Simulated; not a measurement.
# The cost of calculations on WSF4

WSF4 has 6 atoms, and is taken here as neutral and with spin multiplicity 3, which need not be its ground state. A run at the B2PLYP/def2-TZVPD level (249 basis functions) needed 22 s, on 4 threads of an Intel Xeon 6975P-C (Granite Rapids), building on an earlier run. Every run below took under a minute.

Neighbour distances: W–S 2.16 Å, W–F 1.93 Å. Single points, computed with an electronic-structure code. Settings: def2-TZVPD (249 functions); unrestricted; no search from other starts; core potential. Each run used 4 threads of an Intel Xeon 6975P-C (Granite Rapids).

| Method | Energy (hartree) | Wall time | Notes |
| --- | --- | --- | --- |
| PBE-D4 | −864.51754 | 6.0 s | started from an earlier run |
| PBE0-D4 | −864.46389 | 15 s |  |
| B2PLYP | −864.52450 | 22 s | 9 frozen orbitals; started from an earlier run |

No ratio to PBE-D4 is drawn for PBE0-D4 or B2PLYP, because of different settings or a start from an earlier run.

The B2PLYP run was launched with `dft run in.yaml --threads 4 --pin off --events-out ev --progress --plain --max-ram 4787MiB`.

Times are wall-clock times, each measured once on a shared host, where other jobs can slow it. The times of the program are those of a development build of December 2026. The results hold for the settings shown, and need not be converged.
